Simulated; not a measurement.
C2H6AlO: results and run times by method

C2H6AlO (SMILES C[CH2][Al+][OH]) has 10 atoms, and is taken here with a charge of +1 and with spin multiplicity 1. A run at the CCSD(T)/def2-SVP level (90 basis functions) needed 4.8 s, on 1 thread of an Arm Neoverse V2. Every run below took under ten seconds.

Neighbour distances include: Al–O 1.61 Å, Al–C 1.93 Å, C–C 1.53 Å, O–H 0.96 Å. Single points, computed with an electronic-structure code. Each one ran with 1 thread of an Arm Neoverse V2.

Method   Basis                       Energy (hartree)  Correlation energy (hartree)  HOMO–LUMO gap (eV)  Wall time  Notes
PBE0     def2-TZVPD (211 functions)  −397.03031        –                             6.89                8.4 s      also forces
MP2      def2-TZVPP (219 functions)  −396.53159        −0.64622                      –                   4.8 s      8 frozen orbitals
CCSD(T)  def2-SVP (90 functions)     −396.19263        −0.57416                      –                   4.8 s      8 frozen orbitals

No ratio to PBE0/def2-TZVPD is drawn for MP2/def2-TZVPP or CCSD(T)/def2-SVP, since the runs differ in settings.

Another geometry was used too. Neighbour distances include: Al–O 1.61 Å, Al–C 2.00 Å, C–C 1.53 Å, O–H 0.96 Å. Single point, computed with an electronic-structure code. Settings: def2-SVP (90 functions); no search from other starts. r²SCAN-D4 took 2.1 s on 1 thread of an Arm Neoverse V2. Result: energy −396.94159 hartree.

The CCSD(T)/def2-SVP run was launched with:
    dft run input.yaml --threads 1 --pin off --max-ram 2610MiB --events-out events.jsonl --progress --plain --runs-dir runs

Times are wall-clock times, each measured once on a host shared with other jobs, which makes it rough. The times of the program are those of a development build of December 2026. Unless noted, its times include a search for a lower state from other starts. Results belong to these settings; their convergence is not shown here.
